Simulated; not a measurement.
# Ti2H3 at 4 levels of theory: results, times and hardware

Ti2H3 has 5 atoms, and is taken here as neutral and with spin multiplicity 2. A run at the RPA@HF/def2-TZVPD level (123 basis functions) finished in 6.0 s, on 4 threads of an Arm Neoverse V1. Every run below took under a minute.

Neighbour distances: Ti–Ti 2.12 Å, Ti–H 1.81 to 1.86 Å. Single points, computed with an electronic-structure code. Settings: unrestricted. Each run used 4 threads of an Arm Neoverse V1.

| Method | Basis | Energy (hartree) | Correlation energy (hartree) | Wall time | Notes |
| --- | --- | --- | --- | --- | --- |
| PBE-D4 | def2-TZVP (108 functions) | −1700.15974 | – | 5.5 s | no search from other starts; started from an earlier run |
| r²SCAN-D4 | def2-TZVP (108 functions) | −1700.52428 | – | 13 s | no search from other starts; started from an earlier run |
| PBE0-D4 | def2-TZVP (108 functions) | −1700.16628 | – | 41 s |  |
| RPA@HF | def2-TZVPD (123 functions) | −1699.15263 | −0.69902 | 6.0 s | 10 frozen orbitals; no search from other starts |

No ratio to PBE-D4/def2-TZVP is drawn for r²SCAN-D4/def2-TZVP, PBE0-D4/def2-TZVP or RPA@HF/def2-TZVPD, because of different settings or a start from an earlier run. ⟨S²⟩ of the unrestricted determinant reaches 2.60, against 0.75 for a pure spin state.

The RPA@HF/def2-TZVPD run was launched with `dft run in.yaml --threads 4 --pin off --events-out ev --progress --plain --max-ram 3916MiB`.

Each time is the wall time of a single run on a shared host, where other jobs can slow it. The times of the program are those of a development build of December 2026. Unless noted, its times include a search for a lower state from other starts. The results hold for the settings shown, and need not be converged.
